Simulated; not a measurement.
# Timings for Si25O48: PBEsol and HSE06

The system is a supercell of composition Si25O48 with a charge of −1 per cell. A run at the HSE06 level (73 atoms, 1×1×1 shifted k mesh) needed 9.7 min, on 8 threads of an Arm Neoverse V2.

Starting cell: 73 atoms, edges of 9.902, 9.902 and 10.886 Å, angles of 90°, 90° and 120°, 12.66 Å³ per atom. Relaxation of the atoms, computed with an electronic-structure code. Further output: populations and fields on a grid. Settings: plane waves to 420 eV with PAW; a 1×1×1 shifted k mesh; spin-polarised; symmetry off. PBEsol took 10 min on 8 threads of an Arm Neoverse V2. Result: gap 1.06 eV, net moment 1.00 μB.

Cell: 73 atoms, edges of 9.902, 9.902 and 10.886 Å, angles of 90°, 90° and 120°, 12.66 Å³ per atom. Its atoms' positions may differ from those above. Single point with forces, populations and analysis of states, run with an electronic-structure code. Settings: plane waves to 420 eV with PAW; a 1×1×1 shifted k mesh; spin-polarised; symmetry off. HSE06 took 9.7 min on 8 threads of an Arm Neoverse V2. Result: gap 2.35 eV, largest force 0.473 eV/Å, net moment 1.00 μB.

The HSE06 run was launched with `dft run in.yaml --threads 8 --pin off --max-ram 15200MiB --runs-dir r --events-out ev --progress --plain`.

Times are wall-clock times, each measured once on a shared host, where other jobs can slow it. The times of the program are those of a development build of December 2026. With spin, its times can include a search for a lower state. Gaps lie between the cell's highest filled and lowest empty level on the k mesh. The 1×1×1 mesh is coarse, and a denser one would cost more. The results hold for the settings shown, and need not be converged.
